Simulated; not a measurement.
Timings for MgSi2H6: PBE, CCSD(T) and more

MgSi2H6 has 9 atoms, and is taken here as neutral and with spin multiplicity 1. A run at the CCSD(T)/def2-TZVPP level (200 basis functions) finished in 39 s, on 2 threads of an Intel Xeon Platinum 8223CL. Every run below took under a minute.

Neighbour distances: Si–Si 2.40 Å, Mg–Si 2.64 to 2.79 Å, Si–H 1.48 to 1.57 Å, Mg–H 1.69 to 2.03 Å. Single points, run with an electronic-structure code. Settings: def2-TZVPP (200 functions). Each run used 2 threads of an Intel Xeon Platinum 8223CL.

Method     Energy (hartree)  Correlation energy (hartree)  HOMO–LUMO gap (eV)  Wall time  Notes
PBE-D4     −782.22030        –                             –                   2.0 s
r²SCAN-D4  −782.56751        –                             –                   3.7 s
B3LYP-D4   −782.73076        –                             –                   2.8 s
PBE0-D4    −782.29950        –                             5.86                2.7 s
ωB97M-V    −782.57203        –                             –                   8.5 s
CCSD(T)    −781.48736        −0.55188                      –                   39 s       11 frozen orbitals

On like hardware and at like settings, r²SCAN-D4 took about 1.8 times as long as PBE-D4, ωB97M-V about 4.2 times and CCSD(T) about 19 times.

The CCSD(T) run was launched with:
    dft run in.yaml --threads 2 --pin off --events-out ev --progress --plain --max-ram 4352MiB

Each time is the wall time of a single run on a shared host, where other jobs can slow it. The times of the program are those of a development build of December 2026. Unless noted, its times include a search for a lower state from other starts. Results belong to these settings; their convergence is not shown here.
